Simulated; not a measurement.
# Timings for CHNSi: PBE, CCSDT(Q) and more

CHNSi has 4 atoms, and is taken here with a charge of +1 and with spin multiplicity 2. A run at the CCSDT(Q)/cc-pVTZ level (108 basis functions) took 74 s, on one NVIDIA H100 GPU and 2 threads of an AMD EPYC 7R13 (Zen 3).

Neighbour distances: Si–N 1.68 Å, C–N 1.21 Å, C–H 1.08 Å. Single points, run with an electronic-structure code.

| Method | Basis | Energy (hartree) | Correlation energy (hartree) | Wall time | Hardware | Notes |
| --- | --- | --- | --- | --- | --- | --- |
| PBE | cc-pVTZ (108 functions) | −382.35860 | – | 8.0 s | 1 × NVIDIA H100 + 2 threads, AMD EPYC 7R13 (Zen 3) | unrestricted |
| r²SCAN | cc-pVTZ (108 functions) | −382.53386 | – | 6.0 s | 1 × NVIDIA H100 + 2 threads, AMD EPYC 7R13 (Zen 3) | unrestricted |
| HF | cc-pVTZ (108 functions) | −381.54285 | – | 4.6 s | 1 thread, AMD EPYC 7R13 (Zen 3) | unrestricted |
| B3LYP | cc-pVTZ (108 functions) | −382.63887 | – | 3.6 s | 1 × NVIDIA H100 + 2 threads, AMD EPYC 7R13 (Zen 3) | unrestricted |
| PBE0 | cc-pVTZ (108 functions) | −382.37899 | – | 4.0 s | 1 × NVIDIA H100 + 2 threads, AMD EPYC 7R13 (Zen 3) | unrestricted |
| ωB97M-V | cc-pVTZ (108 functions) | −382.57197 | – | 6.0 s | 1 × NVIDIA H100 + 2 threads, AMD EPYC 7R13 (Zen 3) | unrestricted |
| B2PLYP | cc-pVTZ (108 functions) | −382.42661 | – | 4.3 s | 1 × NVIDIA H100 + 2 threads, AMD EPYC 7R13 (Zen 3) | 7 frozen orbitals; unrestricted |
| MP2 | 6-31G* (51 functions) | −381.81712 | −0.34516 | 6.5 s | 1 thread, Intel Xeon at 2.5 GHz | no frozen orbitals; restricted open-shell |
| RPA@PBE | cc-pVTZ (108 functions) | −382.17554 | −0.66949 | 4.5 s | 1 × NVIDIA H100 + 2 threads, AMD EPYC 7R13 (Zen 3) | 7 frozen orbitals; unrestricted |
| MRCISD+Q(9,9) | cc-pVDZ (51 functions) | −381.86634 | – | 52 s | 1 thread, Intel Xeon at 2.5 GHz | frozen core; restricted open-shell |
| CCSD(T) | cc-pVTZ (108 functions) | −381.97775 | −0.43489 | 18 s | 1 × NVIDIA H100 + 2 threads, AMD EPYC 7R13 (Zen 3) | 7 frozen orbitals; unrestricted |
| CCSD(T) | def2-QZVPP (214 functions) | −382.01198 | −0.45728 | 38 s | 4 threads, Intel Xeon 6975P-C (Granite Rapids) | 7 frozen orbitals; unrestricted |
| CCSDT(Q) | cc-pVTZ (108 functions) | −381.98084 | −0.43798 | 74 s | 1 × NVIDIA H100 + 2 threads, AMD EPYC 7R13 (Zen 3) | 7 frozen orbitals; unrestricted |

No ratio to PBE/cc-pVTZ is drawn for the higher levels, because of different hardware or settings or searches for a lower state. CCSDT(Q)/cc-pVTZ lies 3.09 millihartree below CCSD(T)/cc-pVTZ.

The CCSDT(Q)/cc-pVTZ run was launched with `dft run in.yaml --threads 2 --pin off --events-out ev --progress --plain --max-ram 24576MiB --backend cuda --devices 0, --max-vram 18GiB`.

Times are wall-clock times, each measured once on a shared host, where other jobs can slow it. Other jobs may have used the GPU too. The times of the program are those of a development build of December 2026. Unless noted, its times include a search for a lower state from other starts. Results belong to these settings; their convergence is not shown here.
